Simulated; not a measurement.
# What LDA and r²SCAN cost for MnCu2SnSe2S2

The system is a crystal of composition MnCu2SnSe2S2. A relaxation of cell and atoms at the r²SCAN level (8 atoms, 4×4×4 k mesh) took 4.0 min, on 4 threads of an Arm Neoverse V2. Every run below took under five minutes.

Starting cell: 8 atoms, space group C2, edges of 5.657, 5.657 and 6.855 Å, angles of 114.4°, 114.4° and 90°, 22.27 Å³ per atom. Relaxations of cell and atoms, run with an electronic-structure code. Settings: a 4×4×4 k mesh.

| Method | Basis | Relaxed volume (Å³/atom) | Gap (eV) | Net moment (μB) | Wall time | Hardware | Notes |
| --- | --- | --- | --- | --- | --- | --- | --- |
| LDA | PAW, 420 eV | 19.59 | none | – | 2.1 min | 4 threads, Intel Xeon at 2.5 GHz (Skylake/Cascade Lake) | no spin polarisation |
| PBEsol | PAW, 420 eV | 20.29 | none | – | 58 s | 4 threads, Arm Neoverse V2 | no spin polarisation |
| r²SCAN | PAW, 500 eV | 21.90 | none | 4.98 | 4.0 min | 4 threads, Arm Neoverse V2 | spin-polarised; also populations |

No ratio to LDA is drawn for r²SCAN, since the runs differ in hardware and settings.

The r²SCAN run was launched with `dft run input.yaml --threads 4 --pin off --max-ram 10240MiB --backend cpu --events-out ev --progress --plain --runs-dir out`.

Times are wall-clock times, each measured once on a host shared with other jobs, which makes it rough. The program was a development build of December 2026, and later builds may differ in speed. With spin, its times can include a search for a lower state. Some runs may not have reached the lowest state. Results belong to these settings; their convergence is not shown here.
